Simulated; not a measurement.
How long does HSE06 take for NbW17S35?

The system is a supercell of composition NbW17S35. A run at the HSE06 level (53 atoms, 1×1×1 shifted k mesh) needed 99 s, on one NVIDIA H100 GPU and 2 threads of an AMD EPYC 7R13 (Zen 3), building on an earlier run. Every run below took under five minutes.

Cell: 53 atoms, edges of 9.381, 9.381 and 12.165 Å, angles of 90°, 90° and 120°, 17.49 Å³ per atom. Single points with forces, run with an electronic-structure code. Settings: a 1×1×1 shifted k mesh; spin-polarised; total moment held. Each run used one NVIDIA H100 GPU and 2 threads of an AMD EPYC 7R13 (Zen 3).

Method  Basis                         Gap (eV)  Largest force (eV/Å)  Net moment (μB)  Wall time  Notes
PBE     PAW (an earlier set), 550 eV  0.08      0.014                 1.00             14 s
r²SCAN  PAW (an earlier set), 500 eV  0.15      0.303                 1.00             28 s
HSE06   PAW (an earlier set), 420 eV  –         0.573                 –                99 s       started from an earlier run; also populations, field gradients and analysis of states

No ratio to PBE is drawn for r²SCAN or HSE06, since the runs differ in settings. At one k point in this cell, the results of HSE06 may be off.

Times are wall-clock times, each measured once on a host shared with other jobs, which makes it rough. Other jobs may have used the GPU too. The program was a development build of December 2026, and later builds may differ in speed. With spin, its times can include a search for a lower state. Gaps lie between the cell's highest filled and lowest empty level on the k mesh. The 1×1×1 mesh is coarse, and a denser one would cost more. Results belong to these settings; their convergence is not shown here.
